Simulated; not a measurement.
# The cost of calculations on C6H6SSe

C6H6SSe (SMILES C=Cc1[se]ccc1S) has 14 atoms, and is taken here as neutral and with spin multiplicity 1. A run at the CCSD(T)/def2-SVP level (164 basis functions) finished in 91 s, on 2 threads of an Intel Xeon at 2.7 GHz. Every run below took under five minutes.

Neighbour distances include: C–Se 1.87 to 1.89 Å, C–S 1.78 Å, C–C 1.34 to 1.45 Å, S–H 1.35 Å. Single points, run with an electronic-structure code. Hardware for each run: 2 threads of an Intel Xeon at 2.7 GHz.
- MP2 (def2-TZVPP, 360 functions; 20 frozen orbitals): 29 s; energy −3029.52715 hartree, correlation energy −1.40904 hartree
- CCSD(T) (def2-SVP, 164 functions; 20 frozen orbitals): 91 s; energy −3028.68509 hartree, correlation energy −1.25756 hartree

No ratio is drawn from the two times, since the runs differ in settings.

Another geometry was used too. Neighbour distances include: C–Se 1.85 to 1.89 Å, C–S 1.76 Å, C–C 1.33 to 1.44 Å, S–H 1.33 Å. Single point, computed with an electronic-structure code. Settings: def2-SVP (164 functions); no search from other starts. r²SCAN-D4 took 3.3 s on 2 threads of an Intel Xeon at 2.7 GHz. Result: energy −3031.20301 hartree, HOMO–LUMO gap 3.14 eV.

The CCSD(T)/def2-SVP run was launched with `dft run input.yaml --threads 2 --pin off --max-ram 5220MiB --events-out events.jsonl --progress --plain --runs-dir runs`.

Times are wall-clock times, each measured once on a host shared with other jobs, which makes it rough. The program was a development build of December 2026, and later builds may differ in speed. Unless noted, its times include a search for a lower state from other starts. The results hold for the settings shown, and need not be converged.
